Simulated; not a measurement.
Timings for C4H4BBrS: r²SCAN, CCSD(T) and more

C4H4BBrS (SMILES SB1C=CC=C1Br) has 11 atoms, and is taken here as neutral and with spin multiplicity 1. A run at the CCSD(T)/def2-SVP level (140 basis functions) needed 16 s, on 2 threads of an Intel Xeon 6975P-C (Granite Rapids). Every run below took under a minute.

Neighbour distances include: C–Br 1.88 Å, B–S 1.78 Å, C–C 1.36 to 1.50 Å, B–C 1.57 to 1.59 Å. Single points, run with an electronic-structure code. Each run used 2 threads of an Intel Xeon 6975P-C (Granite Rapids).

Method   Basis                       Energy (hartree)  Correlation energy (hartree)  Wall time  Notes
MP2      def2-TZVPP (301 functions)  −3149.66245       −1.16966                      13 s       19 frozen orbitals
CCSD(T)  def2-SVP (140 functions)    −3148.89206       −1.04429                      16 s       19 frozen orbitals

No ratio is drawn from the two times, since the runs differ in settings.

Another geometry was used too. Neighbour distances include: C–Br 1.90 Å, B–S 1.75 Å, C–C 1.34 to 1.47 Å, B–C 1.56 to 1.58 Å. Single point, computed with an electronic-structure code. Settings: def2-SVP (140 functions); no search from other starts. r²SCAN-D4 took 1.7 s on 2 threads of an Intel Xeon 6975P-C (Granite Rapids). Result: energy −3151.31317 hartree, HOMO–LUMO gap 2.01 eV.

The CCSD(T)/def2-SVP run was launched with:
    dft run input.yaml --threads 2 --pin off --max-ram 5220MiB --events-out events.jsonl --progress --plain --runs-dir runs

Times are wall-clock times, each measured once on a shared host, where other jobs can slow it. The times of the program are those of a development build of December 2026. Unless noted, its times include a search for a lower state from other starts. The results hold for the settings shown, and need not be converged.
